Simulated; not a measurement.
C3H10AlB: results and run times by method

C3H10AlB (SMILES CB[CH](C)[AlH2]) has 15 atoms, and is taken here as neutral and with spin multiplicity 1. A run at the r²SCAN-D4/def2-SVP level (124 basis functions) needed 2.2 s, on 2 threads of an Arm Neoverse V2. Every run below took under ten seconds.

Neighbour distances include: Al–C 2.03 Å, C–C 1.53 Å, B–C 1.53 to 1.58 Å, Al–H 1.55 Å. Single points, run with an electronic-structure code. Hardware for each run: 2 threads of an Arm Neoverse V2.

Method     Basis                     Energy (hartree)  Wall time  Notes
r²SCAN-D4  def2-SVP (124 functions)  −387.28423        2.2 s      no search from other starts
HF         STO-3G (39 functions)     −381.43266        0.18 s

No ratio is drawn from the two times, since the runs differ in settings.

The r²SCAN-D4/def2-SVP run was launched with:
    dft run input.yaml --threads 2 --pin off --max-ram 4350MiB --events-out events.jsonl --progress --plain --runs-dir runs

Each time is the wall time of a single run on a shared host, where other jobs can slow it. The program was a development build of December 2026, and later builds may differ in speed. Unless noted, its times include a search for a lower state from other starts. The results hold for the settings shown, and need not be converged.
